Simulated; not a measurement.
Li5Cl4 at 2 levels of theory: results, times and hardware

The system is a crystal of composition Li5Cl4. A run at the r²SCAN level (18 atoms, 6×4×10 k mesh) needed 30 min, on 1 thread of an Arm Neoverse N1.

Cell: 18 atoms, space group Pbam, edges of 6.249, 17.213 and 3.581 Å, angles of 90°, 21.40 Å³ per atom. Single points with forces, stress, bands on a path, DOS, populations and fields on a grid, run with an electronic-structure code. Settings: a 6×4×10 k mesh; no spin polarisation. Each one ran with 1 thread of an Arm Neoverse N1.

Method  Basis        Gap (eV)  Pressure (GPa)  Largest force (eV/Å)  Wall time
PBE     PAW, 420 eV  none      0.0             0.003                 14 min
r²SCAN  PAW, 500 eV  none      −0.4            0.042                 30 min

No cost ratio is given, since the runs differ in settings.

The r²SCAN run was launched with:
    dft run input.yaml --threads 1 --pin off --max-ram 2560MiB --backend cpu --events-out ev --progress --plain --runs-dir out

Each time is the wall time of a single run on a shared host, where other jobs can slow it. The program was a development build of December 2026, and later builds may differ in speed. The results hold for the settings shown, and need not be converged.
